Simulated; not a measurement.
What HF and r²SCAN cost for C4H5BBrN

C4H5BBrN (SMILES NC1=CC(Br)=CB1) has 12 atoms, and is taken here as neutral and with spin multiplicity 1. A run at the r²SCAN-D4/def2-SVP level (141 basis functions) took 8.8 s, on 2 threads of an Intel Xeon at 2.5 GHz (Skylake/Cascade Lake).

Neighbour distances include: C–Br 1.89 Å, C–N 1.35 Å, C–C 1.35 to 1.45 Å, B–C 1.52 to 1.62 Å. Single points, run with an electronic-structure code. Hardware for each run: 2 threads of an Intel Xeon at 2.5 GHz (Skylake/Cascade Lake).

Method     Basis                     Energy (hartree)  HOMO–LUMO gap (eV)  Wall time  Notes
r²SCAN-D4  def2-SVP (141 functions)  −2808.51450       1.34                8.8 s      no search from other starts
HF         STO-3G (53 functions)     −2775.23387       –                   2.6 s

No ratio is drawn from the two times, since the runs differ in settings.

The r²SCAN-D4/def2-SVP run was launched with:
    dft run input.yaml --threads 2 --pin off --max-ram 5220MiB --events-out events.jsonl --progress --plain --runs-dir runs

Each time is the wall time of a single run on a shared host, where other jobs can slow it. The program was a development build of December 2026, and later builds may differ in speed. Unless noted, its times include a search for a lower state from other starts. Results belong to these settings; their convergence is not shown here.
